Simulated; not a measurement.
C2H4FNOSi at 8 levels of theory: results, times and hardware

C2H4FNOSi (SMILES C[SiH](F)N=C=O) has 10 atoms, and is taken here as neutral and with spin multiplicity 3, which need not be its ground state. A run at the CCSD(T)/cc-pVDZ level (108 basis functions) finished in 9.5 min, on 1 thread of an Arm Neoverse V2. Every run below took under ten minutes.

Neighbour distances include: Si–F 1.60 Å, Si–N 1.70 Å, Si–C 1.84 Å, C–O 1.16 Å. Single points, computed with an electronic-structure code. Settings: cc-pVDZ (108 functions); unrestricted. Each one ran with 1 thread of an Arm Neoverse V2.

Method   Energy (hartree)  Correlation energy (hartree)  Wall time  Notes
BLYP     −597.73783        –                             67 s
revPBE   −597.65832        –                             48 s
r²SCAN   −597.63608        –                             3.2 min
HF       −595.64716        –                             39 s
B3LYP    −597.82473        –                             42 s
PBE0     −597.35637        –                             49 s
MP2      −596.48052        −0.83336                      58 s       10 frozen orbitals
CCSD(T)  −596.55641        −0.90925                      9.5 min    10 frozen orbitals

No ratio to BLYP is drawn for the higher levels, because of different settings or searches for a lower state. MP2 gives 92 % of the correlation energy of CCSD(T).

The CCSD(T) run was launched with:
    dft run run.yaml --threads 1 --pin off --max-ram 2610MiB --events-out events.jsonl --progress --plain --runs-dir runs

Times are wall-clock times, each measured once on a host shared with other jobs, which makes it rough. The times of the program are those of a development build of December 2026. Unless noted, its times include a search for a lower state from other starts. Results belong to these settings; their convergence is not shown here.
